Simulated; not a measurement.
# How long does CCSD(T) take for C2HFSn?

C2HFSn (SMILES C#[C][Sn][F]) has 5 atoms, and is taken here as neutral and with spin multiplicity 1. A run at the CCSD(T)/def2-TZVPP level (157 basis functions) took 3.2 min, on 1 thread of an AMD EPYC (Zen 3). Every run below took under five minutes.

Neighbour distances: Sn–F 1.98 Å, Sn–C 2.17 Å, C–C 1.24 Å, C–H 1.08 Å. Single points, computed with an electronic-structure code. Settings: core potential. Each run used 1 thread of an AMD EPYC (Zen 3).
- PBE0 (def2-TZVPD, 179 functions; also forces): 20 s; energy −390.81107 hartree, HOMO–LUMO gap 4.87 eV, dipole 3.03 D
- CCSD(T) (def2-TZVPP, 157 functions; 7 frozen orbitals): 3.2 min; energy −390.03901 hartree, correlation energy −0.88620 hartree

No ratio is drawn from the two times, since the runs differ in settings.

Another geometry was used too. Neighbour distances: Sn–F 2.06 Å, Sn–C 2.21 Å, C–C 1.21 Å, C–H 1.06 Å. Single point, computed with an electronic-structure code. Settings: def2-SVP (73 functions); no search from other starts; core potential. r²SCAN-D4 took 4.2 s on 1 thread of an AMD EPYC (Zen 3). Result: energy −390.75617 hartree, HOMO–LUMO gap 3.30 eV.

The CCSD(T)/def2-TZVPP run was launched with `dft run input.yaml --threads 1 --pin off --max-ram 2610MiB --events-out events.jsonl --progress --plain --runs-dir runs`.

Times are wall-clock times, each measured once on a shared host, where other jobs can slow it. The program was a development build of December 2026, and later builds may differ in speed. Unless noted, its times include a search for a lower state from other starts. Results belong to these settings; their convergence is not shown here.
